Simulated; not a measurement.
AlBHS at 3 levels of theory: results, times and hardware

AlBHS has 4 atoms, and is taken here with a charge of −1 and with spin multiplicity 1. A run at the CCSD(T)/def2-TZVPPD level (153 basis functions) needed 24 s, on 1 thread of an Arm Neoverse V1. Every run below took under a minute.

Neighbour distances: B–S 1.67 Å, Al–B 2.18 Å, Al–H 1.67 Å. Single points, computed with an electronic-structure code. Hardware for each run: 1 thread of an Arm Neoverse V1.

Method   Basis                        Energy (hartree)  Correlation energy (hartree)  HOMO–LUMO gap (eV)  Wall time  Notes
PBE0     def2-TZVPD (135 functions)   −665.82866        –                             2.48                4.5 s      also forces
CCSD(T)  def2-TZVPPD (153 functions)  −665.14362        −0.39647                      –                   24 s       11 frozen orbitals

No ratio is drawn from the two times, since the runs differ in settings.

Another geometry was used too. Neighbour distances: B–S 1.66 Å, Al–B 2.07 Å, Al–H 1.69 Å. Single point, computed with an electronic-structure code. Settings: def2-SVPD (79 functions); no search from other starts. r²SCAN-D4 took 2.1 s on 1 thread of an Arm Neoverse V1. Result: energy −665.79614 hartree.

The CCSD(T)/def2-TZVPPD run was launched with:
    dft run input.yaml --threads 1 --pin off --max-ram 2610MiB --events-out events.jsonl --progress --plain --runs-dir runs

Times are wall-clock times, each measured once on a host shared with other jobs, which makes it rough. The program was a development build of December 2026, and later builds may differ in speed. Unless noted, its times include a search for a lower state from other starts. Results belong to these settings; their convergence is not shown here.
